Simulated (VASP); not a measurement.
# What PBE and r²SCAN cost for V4GeSe8

The system is a periodic cell of composition V4GeSe8. A run at the r²SCAN level (13 atoms, 6×6×6 k mesh) took 14 min in VASP, with 4 MPI ranks on an AMD EPYC 7R13 (Zen 3).

Cell: 13 atoms, edges of 7.365 Å, angles of 59.6°, 21.52 Å³ per atom. Single points with forces, stress and field gradients, computed with VASP 6.6.1. Settings: no spin polarisation.
- PBE (plane waves to 520 eV with PAW (Ge_d, Se, V_sv); 5×5×5 mesh): 14 min with 1 MPI rank on an Intel Xeon Platinum 8488C (Sapphire Rapids); no gap, pressure −2.8 GPa, largest force 1.465 eV/Å
- r²SCAN (plane waves to 450 eV with PAW (Ge_d, Se, V_sv); 6×6×6 mesh): 14 min with 4 MPI ranks on an AMD EPYC 7R13 (Zen 3); gap 0.04 eV, pressure −4.5 GPa, largest force 1.550 eV/Å

No cost ratio is given, since the runs differ in hardware and settings. The forces show that the atoms are well away from equilibrium. The time of r²SCAN includes a first step with PBE, which took 2.9 min.

Each step of the r²SCAN run was launched with `mpirun -np 4 vasp_std > vasp.out`.

Each time is the wall time of a single run on a shared host, where other jobs can slow it. Gaps are read on the k mesh, which can miss the band edges. The results hold for the settings shown, and need not be converged.
